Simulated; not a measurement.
# How long does CCSD(T) take for Si2H2O?

Si2H2O has 5 atoms, and is taken here as neutral and with spin multiplicity 1. A run at the CCSD(T)/def2-TZVPP level (143 basis functions) finished in 9.0 s, on 2 threads of an Arm Neoverse V2. Every run below took under ten seconds.

Neighbour distances: Si–Si 2.10 Å, Si–O 1.63 Å, Si–H 1.66 to 1.73 Å, O–H 0.96 Å. Single points, run with an electronic-structure code. Settings: def2-TZVPP (143 functions). Each one ran with 2 threads of an Arm Neoverse V2.

| Method | Energy (hartree) | Correlation energy (hartree) | HOMO–LUMO gap (eV) | Wall time | Notes |
| --- | --- | --- | --- | --- | --- |
| PBE-D4 | −655.04253 | – | – | 1.1 s |  |
| r²SCAN-D4 | −655.31678 | – | – | 2.4 s |  |
| B3LYP-D4 | −655.45106 | – | – | 1.5 s |  |
| PBE0-D4 | −655.08477 | – | 3.80 | 1.3 s |  |
| ωB97M-V | −655.34290 | – | – | 4.9 s |  |
| CCSD(T) | −654.38313 | −0.51626 | – | 9.0 s | 11 frozen orbitals |

On like hardware and at like settings, r²SCAN-D4 took about 2.3 times as long as PBE-D4, ωB97M-V about 4.6 times and CCSD(T) about 8.6 times.

The CCSD(T) run was launched with `dft run in.yaml --threads 2 --pin off --events-out ev --progress --plain --max-ram 4352MiB`.

Times are wall-clock times, each measured once on a shared host, where other jobs can slow it. The program was a development build of December 2026, and later builds may differ in speed. Unless noted, its times include a search for a lower state from other starts. Results belong to these settings; their convergence is not shown here.
